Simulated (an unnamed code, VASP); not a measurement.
# BeMo: results and run times by method

The system is a crystal of composition BeMo. A run at the r²SCAN level (4 atoms, 11×11×6 k mesh) took 3.2 min in VASP, with 1 MPI rank on an AMD EPYC 9R14 (Zen 4).

Starting cell: 4 atoms, space group P6_3mc, edges of 4.352, 4.352 and 3.110 Å, angles of 90°, 90° and 120°, 12.75 Å³ per atom. Relaxation of cell and atoms, computed with the unnamed code. Settings: plane waves to 420 eV with PAW; a 6×6×6 k mesh; no spin polarisation; PBE. Result: relaxed volume 12.29 Å³/atom, no gap.

Another cell: 4 atoms, space group P6_3/mmc, edges of 3.891, 3.891 and 4.542 Å, angles of 90°, 90° and 60°, 14.89 Å³ per atom. Single point with forces and stress, run with VASP 6.6.1. Settings: plane waves to 520 eV with PAW (Be, Mo_sv); an 11×11×6 k mesh; no spin polarisation. r²SCAN took 3.2 min with 1 MPI rank on an AMD EPYC 9R14 (Zen 4). Result: no gap, pressure 0.4 GPa.

The time of r²SCAN includes a first step with PBE, which took 36 s.

Each step of the r²SCAN run was launched with `mpirun -np 1 vasp_std > vasp.out`.

Times are wall-clock times, each measured once on a shared host, where other jobs can slow it. The results hold for the settings shown, and need not be converged.
